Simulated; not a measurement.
# The cost of calculations on C40H22

C40H22 (SMILES C#Cc1ccc(C#Cc2ccc(C#Cc3ccc(C#Cc4ccc(C#Cc5ccccc5)cc4)cc3)cc2)cc1) has 62 atoms, and is taken here as neutral and with spin multiplicity 1. A run at the PBE0-D4/def2-SVP level (670 basis functions) took 6.0 s, on one NVIDIA H100 GPU and 2 threads of an AMD EPYC 7R13 (Zen 3), building on an earlier run.

Neighbour distances: C–C 1.22 to 1.42 Å, C–H 1.07 to 1.09 Å. Single points, run with an electronic-structure code. Settings: def2-SVP (670 functions); no search from other starts; density fitting; started from an earlier run. Each run used one NVIDIA H100 GPU and 2 threads of an AMD EPYC 7R13 (Zen 3).
- PBE-D4 (also forces): 8.5 s; energy −1534.29268 hartree, HOMO–LUMO gap 1.95 eV, dipole 1.21 D
- r²SCAN-D4: 6.0 s; energy −1535.26153 hartree, HOMO–LUMO gap 2.11 eV
- PBE0-D4: 6.0 s; energy −1534.39551 hartree, HOMO–LUMO gap 3.30 eV

No ratio to PBE-D4 is drawn for r²SCAN-D4 or PBE0-D4, since the runs differ in settings.

The PBE0-D4 run was launched with `dft run in.yaml --threads 2 --pin off --events-out ev --progress --plain --max-ram 32768MiB --backend cuda --devices 0, --max-vram 18GiB`.

Times are wall-clock times, each measured once on a shared host, where other jobs can slow it. Other jobs may have used the GPU too. The times of the program are those of a development build of December 2026. Results belong to these settings; their convergence is not shown here.
